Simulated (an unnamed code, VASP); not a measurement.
# How long does HSE06 take for Mg26O27?

The system is a supercell of composition Mg26O27 with a charge of −1 per cell. A run at the HSE06 level (53 atoms, 1×1×1 k mesh) took 95 min in VASP, on one NVIDIA H100 GPU and 4 MPI ranks on an AMD EPYC 7R13 (Zen 3).

Cell: 53 atoms, edges of 9.025 Å, angles of 60°, 9.81 Å³ per atom. Single points with forces, stress and populations, run with VASP 6.6.1. Settings: plane waves to 520 eV with PAW (Mg, O); a 1×1×1 k mesh; spin-polarised; total moment held.

| Method | Largest force (eV/Å) | Net moment (μB) | Wall time | Hardware | Notes |
| --- | --- | --- | --- | --- | --- |
| PBE | 0.016 | 1.00 | 13 min | 1 MPI rank, Intel Xeon (Emerald Rapids) | also fields on a grid |
| HSE06 | 0.180 | 1.00 | 95 min | 1 × NVIDIA H100 + 4 MPI ranks, AMD EPYC 7R13 (Zen 3) | PRECFOCK = Fast |

No cost ratio is given, since the runs differ in hardware and settings. The time of HSE06 includes a first step with PBE, which took 3.3 min.

The cell is the same as above. Single points with forces, run with the unnamed code. Settings: spin-polarised; total moment held. Each one ran with 8 threads of an Arm Neoverse V2.

| Method | Basis | k mesh | Gap (eV) | Largest force (eV/Å) | Net moment (μB) |
| --- | --- | --- | --- | --- | --- |
| PBE | PAW (an earlier set), 420 eV | 1×1×1 shifted | none | 0.059 | 1.00 |
| r²SCAN | PAW (an earlier set), 500 eV | 1×1×1 | 0.02 | 0.101 | 1.00 |

Each step of the HSE06 run was launched with `mpirun -np 4 vasp_gam > vasp.out`.

Times are wall-clock times, each measured once on a shared host, where other jobs can slow it. Other jobs may have used the GPU too. Gaps lie between the cell's highest filled and lowest empty level on the k mesh. The 1×1×1 mesh is coarse, and a denser one would cost more. The results hold for the settings shown, and need not be converged.
